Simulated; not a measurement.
# SnH5O2 at 11 levels of theory: results, times and hardware

SnH5O2 has 8 atoms, and is taken here as neutral and with spin multiplicity 2. A run at the CCSD(T)/def2-TZVPP level (182 basis functions) needed 4.0 min, on 4 threads of an Arm Neoverse V1.

Neighbour distances: O–O 1.42 Å, Sn–H 1.71 to 1.72 Å, O–H 0.97 Å. No bond of normal length joins H2O2 and SnH3, which come within 3.07 Å. Single points, run with an electronic-structure code. Settings: unrestricted; core potential. Each one ran with 4 threads of an Arm Neoverse V1.

| Method | Basis | Energy (hartree) | Correlation energy (hartree) | Wall time | Notes |
| --- | --- | --- | --- | --- | --- |
| BLYP-D4 | def2-TZVPP (182 functions) | −367.59151 | – | 2.1 s |  |
| PBE-D4 | def2-TZVPP (182 functions) | −367.50127 | – | 2.1 s |  |
| B97M-V | def2-TZVPP (182 functions) | −367.61532 | – | 8.5 s |  |
| r²SCAN-D4 | def2-TZVPP (182 functions) | −367.66692 | – | 4.7 s |  |
| B3LYP-D4 | def2-TZVPP (182 functions) | −367.74895 | – | 2.8 s |  |
| PBE0-D4 | def2-TZVPP (182 functions) | −367.50583 | – | 2.8 s |  |
| ωB97M-V | def2-TZVPP (182 functions) | −367.55188 | – | 8.5 s |  |
| PBE-QIDH | def2-TZVPP (182 functions) | −367.27972 | – | 4.7 s | 6 frozen orbitals |
| MP2 | def2-QZVPP (346 functions) | −366.97303 | −1.07163 | 24 s | 6 frozen orbitals |
| RPA@PBE | def2-TZVPP (182 functions) | −367.11346 | −1.26833 | 5.5 s | 6 frozen orbitals |
| CCSD(T) | def2-TZVPP (182 functions) | −366.76131 | −0.86863 | 4.0 min | 6 frozen orbitals |

No ratio to PBE-D4/def2-TZVPP is drawn for the higher levels, because of different settings or searches for a lower state.

The CCSD(T)/def2-TZVPP run was launched with `dft run in.yaml --threads 4 --pin off --events-out ev --progress --plain --max-ram 9574MiB`.

Each time is the wall time of a single run on a shared host, where other jobs can slow it. The program was a development build of December 2026, and later builds may differ in speed. Unless noted, its times include a search for a lower state from other starts. Results belong to these settings; their convergence is not shown here.
